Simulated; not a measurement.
# GeH7OF: results and run times by method

GeH7OF has 10 atoms, and is taken here as neutral and with spin multiplicity 1. A run at the CCSD(T)/def2-TZVPP level (208 basis functions) needed 82 s, on 4 threads of an Arm Neoverse V2. Every run below took under five minutes.

Neighbour distances: Ge–H 1.53 to 1.55 Å, F–H 0.93 Å, O–H 0.96 Å. No bond of normal length joins GeH4, H2O and HF, which come within 1.68 Å. The geometry need not be a minimum. Single points, run with an electronic-structure code. Hardware for each run: 4 threads of an Arm Neoverse V2.

| Method | Basis | Energy (hartree) | Correlation energy (hartree) | HOMO–LUMO gap (eV) | Wall time | Notes |
| --- | --- | --- | --- | --- | --- | --- |
| BLYP-D4 | def2-TZVPP (208 functions) | −2256.37962 | – | – | 1.2 s |  |
| PBE-D4 | def2-TZVPP (208 functions) | −2255.84803 | – | – | 1.1 s |  |
| B97M-V | def2-TZVPP (208 functions) | −2255.90327 | – | – | 4.9 s |  |
| r²SCAN-D4 | def2-TZVPP (208 functions) | −2256.25788 | – | – | 2.4 s |  |
| HF | STO-3G (35 functions) | −2227.61013 | – | – | 0.10 s |  |
| B3LYP-D4 | def2-TZVPP (208 functions) | −2256.41766 | – | – | 1.8 s |  |
| PBE0-D4 | def2-TZVPP (208 functions) | −2255.90816 | – | 9.17 | 1.8 s |  |
| ωB97M-V | def2-TZVPP (208 functions) | −2256.15833 | – | – | 4.8 s |  |
| B2PLYP | def2-TZVPP (208 functions) | −2255.87292 | – | – | 3.0 s | 11 frozen orbitals |
| MP2 | def2-QZVPP (413 functions) | −2254.99097 | −1.12971 | – | 13 s | 11 frozen orbitals |
| RPA@PBE | def2-TZVPP (208 functions) | −2255.05731 | −1.29877 | – | 3.1 s | 11 frozen orbitals |
| CCSD(T) | def2-TZVPP (208 functions) | −2254.67862 | −0.86851 | – | 82 s | 11 frozen orbitals |

With matching settings and hardware, B2PLYP/def2-TZVPP took about 2.7 times as long as PBE-D4/def2-TZVPP, RPA@PBE/def2-TZVPP about 2.8 times and CCSD(T)/def2-TZVPP about 75 times. No ratio to PBE-D4/def2-TZVPP is drawn for MP2/def2-QZVPP, since the runs differ in settings.

The CCSD(T)/def2-TZVPP run was launched with `dft run in.yaml --threads 4 --pin off --events-out ev --progress --plain --max-ram 9574MiB`.

Times are wall-clock times, each measured once on a host shared with other jobs, which makes it rough. The times of the program are those of a development build of December 2026. Unless noted, its times include a search for a lower state from other starts. The results hold for the settings shown, and need not be converged.
